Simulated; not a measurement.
What PBE and PBE0 cost for C2H3AgOS

C2H3AgOS has 8 atoms, and is taken here as neutral and with spin multiplicity 3, which need not be its ground state. A run at the PBE0-D4/def2-TZVP level (188 basis functions) took 12 s, on 4 threads of an Arm Neoverse V2.

Neighbour distances include: Ag–S 2.31 Å, Ag–C 2.02 Å, C–S 1.83 Å, C–O 1.13 Å. Single points, run with an electronic-structure code. Settings: def2-TZVP (188 functions); unrestricted; no search from other starts; core potential. Each run used 4 threads of an Arm Neoverse V2.

Method     Energy (hartree)  Wall time  Notes
PBE-D4     −698.09516        3.5 s      started from an earlier run
r²SCAN-D4  −698.36575        16 s       started from an earlier run
PBE0-D4    −698.10028        12 s

No ratio to PBE-D4 is drawn for r²SCAN-D4 or PBE0-D4, because of different settings or a start from an earlier run.

The PBE0-D4 run was launched with:
    dft run in.yaml --threads 4 --pin off --events-out ev --progress --plain --max-ram 3916MiB

Times are wall-clock times, each measured once on a host shared with other jobs, which makes it rough. The times of the program are those of a development build of December 2026. The results hold for the settings shown, and need not be converged.
